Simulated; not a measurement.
# CHGeO2: results and run times by method

CHGeO2 has 5 atoms, and is taken here as neutral and with spin multiplicity 2. A run at the r²SCAN-D4/def2-SVP level (79 basis functions) took 4.5 s, on 1 thread of an Arm Neoverse V1. Every run below took under ten seconds.

Neighbour distances: Ge–O 2.14 Å, Ge–C 2.43 Å, C–O 1.24 Å, Ge–H 1.63 Å. Single points, run with an electronic-structure code. Settings: unrestricted. Hardware for each run: 1 thread of an Arm Neoverse V1.
- r²SCAN-D4 (def2-SVP, 79 functions; no search from other starts): 4.5 s; energy −2265.59986 hartree
- HF (STO-3G, 34 functions): 0.40 s; energy −2237.32874 hartree

No cost ratio is given, since the runs differ in settings.

The r²SCAN-D4/def2-SVP run was launched with `dft run input.yaml --threads 1 --pin off --max-ram 2610MiB --events-out events.jsonl --progress --plain --runs-dir runs`.

Times are wall-clock times, each measured once on a host shared with other jobs, which makes it rough. The program was a development build of December 2026, and later builds may differ in speed. Unless noted, its times include a search for a lower state from other starts. The results hold for the settings shown, and need not be converged.
